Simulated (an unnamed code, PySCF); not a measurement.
# Timings for C4H9FO2S: r²SCAN, CCSD(T) and more

C4H9FO2S (SMILES CCS(=O)(=O)C(C)F) has 17 atoms, and is taken here as neutral and with spin multiplicity 1. A run at the CCSD(T)/def2-SVP level (161 basis functions) finished in 87 s in the unnamed code, on 4 threads of an Arm Neoverse V1.

Neighbour distances include: S–O 1.47 Å, C–S 1.82 to 1.86 Å, C–F 1.38 Å, C–C 1.51 to 1.52 Å. Single points, computed with the unnamed code. Each run used 4 threads of an Arm Neoverse V1.

| Method | Basis | Energy (hartree) | Correlation energy (hartree) | Wall time | Notes |
| --- | --- | --- | --- | --- | --- |
| MP2 | def2-TZVPP (385 functions) | −805.15909 | −1.61166 | 17 s | 12 frozen orbitals |
| CCSD(T) | def2-SVP (161 functions) | −804.23951 | −1.37047 | 87 s | 12 frozen orbitals |

No ratio is drawn from the two times, since the runs differ in settings.

Another geometry was used too. Neighbour distances include: S–O 1.43 to 1.44 Å, C–S 1.82 to 1.86 Å, C–F 1.37 Å, C–C 1.50 to 1.51 Å. NMR calculation, run with PySCF 2.14.0 (with in-house routines). Settings: def2-SVPD (248 functions); density fitting; continuum solvent, tetrahydrofuran; BHandHLYP. Result: mean C shielding 152.3 ppm, mean H shielding 29.57 ppm, HOMO–LUMO gap 10.65 eV.

Another geometry was used too. Neighbour distances include: S–O 1.44 Å, C–S 1.82 to 1.86 Å, C–F 1.37 Å, C–C 1.50 to 1.51 Å. Single point, run with the unnamed code. Settings: def2-SVP (161 functions); no search from other starts. r²SCAN-D4 took 2.9 s on 4 threads of an Arm Neoverse V1. Result: energy −805.59185 hartree.

The CCSD(T)/def2-SVP run was launched with `dft run input.yaml --threads 4 --pin off --max-ram 7830MiB --events-out events.jsonl --progress --plain --runs-dir runs`.

Each time is the wall time of a single run on a shared host, where other jobs can slow it. The unnamed code was a development build of December 2026, and later builds may differ in speed. Unless noted, its times include a search for a lower state from other starts. Results belong to these settings; their convergence is not shown here.
